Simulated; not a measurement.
Timings for C4H8Li: HF and r²SCAN

C4H8Li has 13 atoms, and is taken here as neutral and with spin multiplicity 2. A run at the r²SCAN-D4/def2-SVP level (105 basis functions) took 4.8 s, on 2 threads of an Arm Neoverse V1. Every run below took under ten seconds.

Neighbour distances: C–C 1.35 to 1.50 Å, Li–C 2.21 to 2.46 Å, C–H 1.08 to 1.14 Å, Li–H 1.82 Å. Single points, run with an electronic-structure code. Settings: unrestricted. Hardware for each run: 2 threads of an Arm Neoverse V1.

Method     Basis                     Energy (hartree)  Wall time  Notes
r²SCAN-D4  def2-SVP (105 functions)  −164.47012        4.8 s      no search from other starts
HF         STO-3G (33 functions)     −161.55565        0.44 s

No cost ratio is given, since the runs differ in settings. ⟨S²⟩ of the unrestricted determinant reaches 0.93, against 0.75 for a pure spin state.

The r²SCAN-D4/def2-SVP run was launched with:
    dft run input.yaml --threads 2 --pin off --max-ram 4350MiB --events-out events.jsonl --progress --plain --runs-dir runs

Each time is the wall time of a single run on a host shared with other jobs, which makes it rough. The program was a development build of December 2026, and later builds may differ in speed. Unless noted, its times include a search for a lower state from other starts. Results belong to these settings; their convergence is not shown here.
